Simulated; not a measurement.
# BeGaN: results and run times by method

The system is a crystal of composition BeGaN. A run at the r²SCAN level (3 atoms, 12×12×8 k mesh) finished in 15 s, on 1 thread of an Arm Neoverse N1.

Cell: 3 atoms, space group P-6m2, edges of 2.893, 2.893 and 4.375 Å, angles of 90°, 90° and 120°, 10.57 Å³ per atom. Single points with forces and stress, run with an electronic-structure code. Settings: a 12×12×8 k mesh; no spin polarisation. Hardware for each run: 1 thread of an Arm Neoverse N1.
- PBE (plane waves to 420 eV with PAW; also bands on a path, DOS, Bader charges, populations and fields on a grid): 58 s; no gap, pressure 0.0 GPa
- r²SCAN (plane waves to 500 eV with PAW): 15 s; no gap, pressure −4.0 GPa

No cost ratio is given, since the runs differ in settings.

The r²SCAN run was launched with `dft run input.yaml --threads 1 --pin off --max-ram 2560MiB --backend cpu --events-out ev --progress --plain --runs-dir out`.

Times are wall-clock times, each measured once on a host shared with other jobs, which makes it rough. The program was a development build of December 2026, and later builds may differ in speed. Results belong to these settings; their convergence is not shown here.
